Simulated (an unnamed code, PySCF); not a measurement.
# CF3NSi at 14 levels of theory: results, times and hardware

CF3NSi (SMILES N#C[Si](F)(F)F) has 6 atoms, and is taken here as neutral and with spin multiplicity 1. A run at the CCSD(T)/def2-TZVPP level (197 basis functions) needed 18 s in the unnamed code, on 4 threads of an Arm Neoverse V2.

Neighbour distances: Si–F 1.56 Å, Si–C 1.82 Å, C–N 1.15 Å. Single points, computed with the unnamed code. Each one ran with 4 threads of an Arm Neoverse V2.

| Method | Basis | Energy (hartree) | Correlation energy (hartree) | HOMO–LUMO gap (eV) | Dipole (D) | Wall time | Notes |
| --- | --- | --- | --- | --- | --- | --- | --- |
| BLYP-D4 | def2-TZVPP (197 functions) | −682.23731 | – | 7.08 | – | 0.95 s |  |
| revPBE-D4 | def2-TZVPP (197 functions) | −682.07729 | – | 7.07 | – | 0.95 s |  |
| B97M-V | def2-TZVPP (197 functions) | −682.07563 | – | 7.74 | – | 3.7 s |  |
| r²SCAN-D4 | def2-TZVPP (197 functions) | −682.06814 | – | 7.70 | 1.68 | 2.5 s | also forces |
| HSE06-D4 | def2-TZVPP (197 functions) | −681.72423 | – | 8.82 | – | 1.6 s |  |
| PBE0-D4 | def2-TZVPP (197 functions) | −681.74710 | – | 9.62 | – | 1.4 s |  |
| r²SCAN0-D4 | def2-TZVPP (197 functions) | −682.00809 | – | 9.95 | – | 2.5 s |  |
| PBE-QIDH | def2-TZVPP (197 functions) | −681.61817 | – | – | – | 2.6 s | 10 frozen orbitals |
| MP2 | def2-QZVPP (355 functions) | −681.28779 | −1.28651 | – | – | 7.5 s | 10 frozen orbitals |
| RPA@PBE | def2-TZVPP (197 functions) | −681.66696 | −1.76544 | – | – | 2.3 s | 10 frozen orbitals |
| CCSD(T) | def2-TZVPP (197 functions) | −681.19916 | −1.22593 | – | – | 18 s | 10 frozen orbitals |

With matching settings and hardware, PBE-QIDH/def2-TZVPP took about 0.70 times as long as B97M-V/def2-TZVPP, RPA@PBE/def2-TZVPP about 0.63 times and CCSD(T)/def2-TZVPP about 4.9 times. A ratio under one can come from fewer iterations or a quieter host. No ratio to B97M-V/def2-TZVPP is drawn for MP2/def2-QZVPP, since the runs differ in settings.

Neighbour distances: Si–F 1.56 Å, Si–C 1.82 Å, C–N 1.15 Å. Single points, computed with PySCF 2.14.0. Settings: def2-TZVPP (197 functions). Each run used 1 thread of an Arm Neoverse V1.

| Method | Energy (hartree) | Correlation energy (hartree) | HOMO–LUMO gap (eV) | Dipole (D) | Notes |
| --- | --- | --- | --- | --- | --- |
| PBE-D4 | −681.72368 | – | 7.02 | 1.67 |  |
| r²SCAN-D4 | −682.06814 | – | 7.70 | 1.68 |  |
| B3LYP-D4 | −682.28905 | – | 9.09 | 1.65 |  |
| B2PLYP | −681.93162 | – | – | – | 10 frozen orbitals |
| MP2 | −681.15538 | −1.18215 | – | – | 10 frozen orbitals |

No ratio to PBE-D4 is drawn for the higher levels, since the runs differ in settings.

The CCSD(T)/def2-TZVPP run was launched with `dft run in.yaml --threads 4 --pin off --events-out ev --progress --plain --max-ram 10444MiB`.

Each time is the wall time of a single run on a shared host, where other jobs can slow it. The unnamed code was a development build of December 2026, and later builds may differ in speed. Unless noted, its times include a search for a lower state from other starts. Results belong to these settings; their convergence is not shown here.
